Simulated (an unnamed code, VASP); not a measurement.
What HSE06 cost for BeB32As32

The system is a supercell of composition BeB32As32 with a charge of −1 per cell. A run at the HSE06 level (65 atoms, 1×1×1 shifted k mesh) finished in 31 s in the unnamed code, on one NVIDIA GB200 GPU and 8 threads of an Arm Neoverse V2.

Cell: 65 atoms, edges of 9.536 Å, angles of 90°, 13.34 Å³ per atom. Single point with forces, populations and analysis of states, computed with the unnamed code. Settings: plane waves to 420 eV with PAW; a 1×1×1 shifted k mesh; spin-polarised; symmetry off. HSE06 took 31 s on one NVIDIA GB200 GPU and 8 threads of an Arm Neoverse V2. Result: largest force 0.111 eV/Å.

At one k point in this cell, the results of HSE06 may be off.

The cell is the same as above. Single point with forces, stress, populations and fields on a grid, computed with VASP 6.6.1. Settings: plane waves to 520 eV with PAW (As, B, Be); a 1×1×1 shifted k mesh; spin-polarised; symmetry off; PBEsol. Result: no gap, largest force 0.391 eV/Å.

The HSE06 run was launched with:
    dft run in.yaml --threads 8 --pin off --max-ram 118750MiB --runs-dir r --events-out ev --progress --plain --backend cuda --devices 0, --max-vram 170GiB

Each time is the wall time of a single run on a host shared with other jobs, which makes it rough. Other jobs may have used the GPU too. The times of the unnamed code are those of a development build of December 2026. With spin, its times can include a search for a lower state. The 1×1×1 mesh is coarse, and a denser one would cost more. The results hold for the settings shown, and need not be converged.
